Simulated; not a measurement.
# What PBE0 and CCSD(T) cost for LiGeNH3F

LiGeNH3F has 7 atoms, and is taken here as neutral and with spin multiplicity 1. A run at the CCSD(T)/def2-TZVP level (142 basis functions) finished in 30 s, on 2 threads of an Arm Neoverse V2. Every run below took under a minute.

Neighbour distances include: Ge–F 2.12 Å, Ge–N 1.84 Å, Li–Ge 2.48 Å, Li–F 1.67 Å. Single points, run with an electronic-structure code. Each one ran with 2 threads of an Arm Neoverse V2.

| Method | Basis | Energy (hartree) | Correlation energy (hartree) | HOMO–LUMO gap (eV) | Dipole (D) | Wall time | Notes |
| --- | --- | --- | --- | --- | --- | --- | --- |
| PBE0 | def2-TZVPD (175 functions) | −2240.63364 | – | 4.92 | 4.62 | 4.5 s | also forces |
| CCSD(T) | def2-TZVP (142 functions) | −2239.39072 | −0.79792 | – | – | 30 s | 11 frozen orbitals |

No cost ratio is given, since the runs differ in settings.

The CCSD(T)/def2-TZVP run was launched with `dft run input.yaml --threads 2 --pin off --max-ram 4350MiB --events-out events.jsonl --progress --plain --runs-dir runs`.

Times are wall-clock times, each measured once on a host shared with other jobs, which makes it rough. The times of the program are those of a development build of December 2026. Unless noted, its times include a search for a lower state from other starts. The results hold for the settings shown, and need not be converged.
